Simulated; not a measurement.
# GeSi2 at 14 levels of theory: results, times and hardware

GeSi2 has 3 atoms, and is taken here as neutral and with spin multiplicity 1. A run at the CCSDT(Q)/cc-pVDZ level (63 basis functions) needed 12 s, on 1 thread of an Arm Neoverse V2. Every run below took under five minutes.

Neighbour distances: Ge–Si 2.24 to 2.85 Å, Si–Si 2.17 Å. Single points, run with an electronic-structure code. Each one ran with 1 thread of an Arm Neoverse V2.

| Method | Basis | Energy (hartree) | Correlation energy (hartree) | HOMO–LUMO gap (eV) | Dipole (D) | Wall time | Notes |
| --- | --- | --- | --- | --- | --- | --- | --- |
| PBE | cc-pVDZ (63 functions) | −2655.28228 | – | – | – | 11 s | unrestricted |
| r²SCAN | cc-pVDZ (63 functions) | −2655.81039 | – | – | 0.44 | 61 s | unrestricted; also forces |
| HF | 6-31G* (73 functions) | −2671.30193 | – | 7.13 | – | 0.96 s | scalar-relativistic |
| B3LYP | cc-pVDZ (63 functions) | −2655.95770 | – | – | – | 7.0 s | unrestricted |
| PBE0 | cc-pVDZ (63 functions) | −2655.37449 | – | – | – | 2.1 s |  |
| ωB97M-V | cc-pVDZ (63 functions) | −2655.72929 | – | – | 0.29 | 32 s | unrestricted; also forces |
| B2PLYP | cc-pVDZ (63 functions) | −2655.21348 | – | – | – | 21 s | 24 frozen orbitals; unrestricted |
| MP2 | cc-pVDZ (63 functions) | −2653.35276 | −0.25208 | – | – | 1.3 s | 24 frozen orbitals |
| RPA@PBE | cc-pVDZ (63 functions) | −2653.50610 | −0.44063 | – | – | 16 s | 24 frozen orbitals; unrestricted |
| MRCISD+Q(8,8) | cc-pVDZ (63 functions) | −2653.39781 | – | – | – | 14 s | frozen core |
| SC-NEVPT2(8,8) | cc-pVDZ (63 functions) | −2653.34466 | – | – | – | 13 s | frozen core |
| CCSD(T) | cc-pVDZ (63 functions) | −2653.39855 | −0.29787 | – | – | 4.2 s | 24 frozen orbitals; also forces |
| BCCD(T) | cc-pVDZ (63 functions) | −2653.39880 | −0.29813 | – | – | 2.6 s | 24 frozen orbitals |
| CCSDT(Q) | cc-pVDZ (63 functions) | −2653.40248 | −0.30180 | – | – | 12 s | 24 frozen orbitals |

At the same numerical settings on the same kind of machine, SC-NEVPT2(8,8)/cc-pVDZ took about 6.3 times as long as PBE0/cc-pVDZ, BCCD(T)/cc-pVDZ about 1.2 times and CCSDT(Q)/cc-pVDZ about 5.5 times. No ratio to PBE0/cc-pVDZ is drawn for B2PLYP/cc-pVDZ, RPA@PBE/cc-pVDZ or CCSD(T)/cc-pVDZ, since the runs differ in settings. ⟨S²⟩ of the unrestricted determinant reaches 0.17, against 0.00 for a pure spin state. CCSDT(Q)/cc-pVDZ lies 3.93 millihartree below CCSD(T)/cc-pVDZ.

The CCSDT(Q)/cc-pVDZ run was launched with `dft run in.yaml --threads 1 --pin off --events-out ev --progress --plain --max-ram 2393MiB`.

Times are wall-clock times, each measured once on a host shared with other jobs, which makes it rough. The times of the program are those of a development build of December 2026. Unless noted, its times include a search for a lower state from other starts. The results hold for the settings shown, and need not be converged.
